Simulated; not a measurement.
# CuH2O: results and run times by method

CuH2O (SMILES O.[Cu+]) has 4 atoms, and is taken here with a charge of +1 and with spin multiplicity 1. A run at the CCSD(T)/def2-TZVPPD level (141 basis functions) took 15 s, on 2 threads of an Arm Neoverse V1. Every run below took under a minute.

Neighbour distances: O–H 0.96 Å. No bond of normal length joins Cu and H2O, which come within 3.88 Å. Single points, run with an electronic-structure code. Settings: def2-TZVPPD (141 functions). Hardware for each run: 2 threads of an Arm Neoverse V1.
- PBE-D4: 2.7 s; energy −1716.34453 hartree
- r²SCAN-D4: 3.0 s; energy −1716.61372 hartree
- B3LYP-D4: 1.7 s; energy −1716.73222 hartree
- PBE0-D4: 1.6 s; energy −1716.35761 hartree, HOMO–LUMO gap 2.93 eV
- ωB97M-V: 5.5 s; energy −1716.57073 hartree
- CCSD(T) (10 frozen orbitals): 15 s; energy −1715.44669 hartree, correlation energy −0.68168 hartree

On like hardware and at like settings, r²SCAN-D4 took about 1.1 times as long as PBE-D4, ωB97M-V about 2.0 times and CCSD(T) about 5.4 times.

The CCSD(T) run was launched with `dft run in.yaml --threads 2 --pin off --events-out ev --progress --plain --max-ram 5222MiB`.

Times are wall-clock times, each measured once on a shared host, where other jobs can slow it. The program was a development build of December 2026, and later builds may differ in speed. Unless noted, its times include a search for a lower state from other starts. The results hold for the settings shown, and need not be converged.
